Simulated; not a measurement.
The cost of calculations on C3H4N2SSe

C3H4N2SSe (SMILES CSc1cn[se]n1) has 11 atoms, and is taken here as neutral and with spin multiplicity 1. A run at the CCSD(T)/def2-SVP level (140 basis functions) finished in 35 s, on 4 threads of an Arm Neoverse V1. Every run below took under a minute.

Neighbour distances include: N–Se 1.83 Å, C–S 1.76 to 1.82 Å, C–N 1.31 to 1.32 Å, C–C 1.46 Å. Single points, computed with an electronic-structure code. Each one ran with 4 threads of an Arm Neoverse V1.

Method   Basis                       Energy (hartree)  Correlation energy (hartree)  Wall time  Notes
MP2      def2-TZVPP (301 functions)  −3023.59436       −1.34204                      11 s       19 frozen orbitals
CCSD(T)  def2-SVP (140 functions)    −3022.72537       −1.17865                      35 s       19 frozen orbitals

No cost ratio is given, since the runs differ in settings.

Another geometry was used too. Neighbour distances include: N–Se 1.77 Å, C–S 1.74 to 1.81 Å, C–N 1.30 to 1.31 Å, C–C 1.43 Å. Single point, computed with an electronic-structure code. Settings: def2-SVP (140 functions); no search from other starts. r²SCAN-D4 took 2.0 s on 4 threads of an Arm Neoverse V1. Result: energy −3025.20476 hartree.

The CCSD(T)/def2-SVP run was launched with:
    dft run input.yaml --threads 4 --pin off --max-ram 7830MiB --events-out events.jsonl --progress --plain --runs-dir runs

Times are wall-clock times, each measured once on a host shared with other jobs, which makes it rough. The times of the program are those of a development build of December 2026. Unless noted, its times include a search for a lower state from other starts. Results belong to these settings; their convergence is not shown here.
